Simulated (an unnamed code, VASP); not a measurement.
# K3Sb at 7 levels of theory: results, times and hardware

The system is a crystal of composition K3Sb. A run at the G₀W₀@PBE level (4 atoms, 4×4×4 k mesh) took 45 s in the unnamed code, on 2 threads of an Intel Xeon Platinum 8488C (Sapphire Rapids).

Cell: 4 atoms, space group Fm-3m, edges of 5.975 Å, angles of 60°, 37.70 Å³ per atom. Single points, run with the unnamed code. Settings: no spin polarisation.

| Method | Basis | k mesh | Gap (eV) | Pressure (GPa) | Wall time | Hardware | Notes |
| --- | --- | --- | --- | --- | --- | --- | --- |
| PBE | PAW, 420 eV | 6×6×6 | 0.81 | 0.5 | 5.8 s | 2 threads, Intel Xeon Platinum 8375C (Ice Lake) | also forces, stress and bands on a path |
| r²SCAN | PAW, 500 eV | 6×6×6 | 1.34 | 0.0 | 8.4 s | 2 threads, Intel Xeon Platinum 8375C (Ice Lake) | also forces, stress and bands on a path |
| HSE06 | PAW, 420 eV | 4×4×4 | 1.36 | 0.2 | 2.0 min | 2 threads, Intel Xeon Platinum 8375C (Ice Lake) | also forces, stress and bands on a path |
| PBE0 | PAW, 420 eV | 4×4×4 | 1.96 | 0.2 | 1.9 min | 2 threads, Intel Xeon Platinum 8375C (Ice Lake) | also forces, stress, bands on a path and fields on a grid |
| G₀W₀@HSE06 | PAW, 420 eV | 4×4×4 | 1.85 | – | 22 min | 2 threads, Intel Xeon Platinum 8488C (Sapphire Rapids) | 567 empty bands; screening to 140 eV; contour deformation |
| G₀W₀@PBE | PAW, 420 eV | 4×4×4 | 1.39 | – | 45 s | 2 threads, Intel Xeon Platinum 8488C (Sapphire Rapids) | 245 empty bands; screening to 80 eV; contour deformation |

No ratio to PBE is drawn for the higher levels, since the runs differ in hardware or settings. The 1.85 eV of G₀W₀@HSE06 is a quasiparticle gap; its starting point has 1.36 eV.

The cell is the same as above. Single points, computed with VASP 6.6.1. Settings: no spin polarisation. Hardware for each run: 1 MPI rank on an Intel Xeon Platinum 8375C (Ice Lake).

| Method | Basis | k mesh | Gap (eV) | Pressure (GPa) | Notes |
| --- | --- | --- | --- | --- | --- |
| PBE | PAW (K_sv, Sb), 500 eV | 4×4×4 | 0.80 | 0.5 | also fields on a grid |
| r²SCAN | PAW (K_sv, Sb), 550 eV | 6×6×6 | 1.34 | 0.0 | also fields on a grid |
| HSE06 | PAW (K_sv, Sb), 400 eV | 4×4×4 | 1.38 | 0.1 |  |

Starting cell: 4 atoms, space group Fm-3m, edges of 6.049 Å, angles of 60°, 39.13 Å³ per atom. Relaxations of cell and atoms, run with the unnamed code. Settings: a 6×6×6 k mesh; no spin polarisation. Each one ran with 2 threads of an Intel Xeon Platinum 8375C (Ice Lake).

| Method | Basis | Relaxed volume (Å³/atom) | Gap (eV) | Wall time | Notes |
| --- | --- | --- | --- | --- | --- |
| LDA | PAW, 420 eV | 34.35 | 0.95 | 9.8 s |  |
| r²SCAN | PAW, 500 eV | 37.70 | 1.34 | 23 s | also fields on a grid |

No ratio is drawn from the two times, since the runs differ in settings.

The G₀W₀@PBE run was launched with `dft run input.yaml --threads 2 --pin off --max-ram 3686MiB --backend cpu --events-out ev --progress --plain --runs-dir out`.

Each time is the wall time of a single run on a shared host, where other jobs can slow it. The times of the unnamed code are those of a development build of December 2026. Gaps are read on the k mesh, which can miss the band edges. Results belong to these settings; their convergence is not shown here.
